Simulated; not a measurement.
# CH5F2NSi at 8 levels of theory: results, times and hardware

CH5F2NSi (SMILES N[SiH](F)CF) has 10 atoms, and is taken here as neutral and with spin multiplicity 1. A run at the CCSD(T)/def2-TZVPP level (236 basis functions) needed 29 s, on 4 threads of an Intel Xeon 6975P-C (Granite Rapids).

Neighbour distances include: Si–F 1.60 Å, Si–N 1.69 Å, Si–C 1.89 Å, C–F 1.40 Å. Single points, run with an electronic-structure code. Each run used 4 threads of an Intel Xeon 6975P-C (Granite Rapids).

| Method | Basis | Energy (hartree) | Correlation energy (hartree) | HOMO–LUMO gap (eV) | Dipole (D) | Wall time | Notes |
| --- | --- | --- | --- | --- | --- | --- | --- |
| PBE-D4 | def2-TZVPP (236 functions) | −584.82369 | – | 6.07 | 1.58 | 1.1 s | also forces |
| r²SCAN-D4 | def2-TZVPP (236 functions) | −585.12069 | – | 6.85 | 1.61 | 1.9 s | also forces |
| PBE0-D4 | def2-TZVPP (236 functions) | −584.86122 | – | 8.49 | – | 1.3 s |  |
| ωB97M-V | def2-TZVPP (236 functions) | −585.17167 | – | 12.55 | 1.65 | 4.2 s | also forces |
| ωB97X-V | def2-TZVPP (236 functions) | −585.14098 | – | 13.03 | – | 3.0 s |  |
| B2PLYP | def2-TZVPP (236 functions) | −584.97898 | – | – | – | 2.3 s | 9 frozen orbitals |
| MP2 | def2-QZVPP (448 functions) | −584.39257 | −1.08796 | – | – | 9.0 s | 9 frozen orbitals |
| CCSD(T) | def2-TZVPP (236 functions) | −584.34710 | −1.06584 | – | – | 29 s | 9 frozen orbitals |

On like hardware and at like settings, r²SCAN-D4/def2-TZVPP took about 1.7 times as long as PBE-D4/def2-TZVPP, and ωB97M-V/def2-TZVPP about 3.8 times. No ratio to PBE-D4/def2-TZVPP is drawn for the other higher levels, since the runs differ in settings.

The CCSD(T)/def2-TZVPP run was launched with `dft run in.yaml --threads 4 --pin off --events-out ev --progress --plain --max-ram 10444MiB`.

Each time is the wall time of a single run on a host shared with other jobs, which makes it rough. The program was a development build of December 2026, and later builds may differ in speed. Unless noted, its times include a search for a lower state from other starts. The results hold for the settings shown, and need not be converged.
